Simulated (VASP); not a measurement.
# LaTl3: results and run times by method

The system is a crystal of composition LaTl3. A relaxation of cell and atoms at the r²SCAN level (4 atoms, 10×10×10 k mesh) finished in 26 min in VASP, with 1 MPI rank on an Intel Xeon.

Starting cell: 4 atoms, space group Pm-3m, edges of 4.799 Å, angles of 90°, 27.63 Å³ per atom. Relaxations of cell and atoms, run with VASP 6.6.1. Settings: a 10×10×10 k mesh; no spin polarisation.
- PBEsol (plane waves to 500 eV with PAW (La, Tl_d)): 4.8 min with 1 MPI rank on an AMD EPYC (Zen 5); relaxed volume 27.48 Å³/atom, no gap
- r²SCAN (plane waves to 600 eV with PAW (La, Tl_d)): 26 min with 1 MPI rank on an Intel Xeon; relaxed volume 28.70 Å³/atom, no gap

No ratio is drawn from the two times, since the runs differ in hardware and settings. The time of r²SCAN includes a first step with PBE, which took 2.2 min.

Each step of the r²SCAN run was launched with `mpirun -np 1 vasp_std > vasp.out`.

Times are wall-clock times, each measured once on a shared host, where other jobs can slow it. Results belong to these settings; their convergence is not shown here.
